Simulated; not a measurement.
How long does r²SCAN take for Rh2CuSe4?

The system is a crystal of composition Rh2CuSe4. A relaxation of cell and atoms at the r²SCAN level (14 atoms, 6×6×6 k mesh) needed 5.6 min, on 2 threads of an Intel Xeon Platinum 8375C (Ice Lake), building on an earlier run. Every run below took under ten minutes.

Starting cell: 14 atoms, space group Fd-3m, edges of 7.346 Å, angles of 60°, 20.03 Å³ per atom. Relaxation of cell and atoms, computed with an electronic-structure code. Further output: DOS, Bader charges, populations and fields on a grid. Settings: plane waves to 500 eV with PAW; a 6×6×6 k mesh; no spin polarisation; started from an earlier run. r²SCAN took 5.6 min on 2 threads of an Intel Xeon Platinum 8375C (Ice Lake). Result: relaxed volume 19.54 Å³/atom, no gap.

Starting cell: 14 atoms, space group Fd-3m, edges of 7.286 Å, angles of 60°, 19.54 Å³ per atom. Relaxation of cell and atoms, computed with an electronic-structure code. Settings: plane waves to 420 eV with PAW; a 6×6×6 k mesh; no spin polarisation. PBE took 3.0 min on 1 thread of an Arm Neoverse V2. Result: relaxed volume 20.00 Å³/atom, no gap.

The r²SCAN run was launched with:
    dft run input.yaml --threads 2 --pin off --max-ram 3584MiB --backend cpu --events-out ev --progress --plain --runs-dir out

Each time is the wall time of a single run on a shared host, where other jobs can slow it. The program was a development build of December 2026, and later builds may differ in speed. Results belong to these settings; their convergence is not shown here.
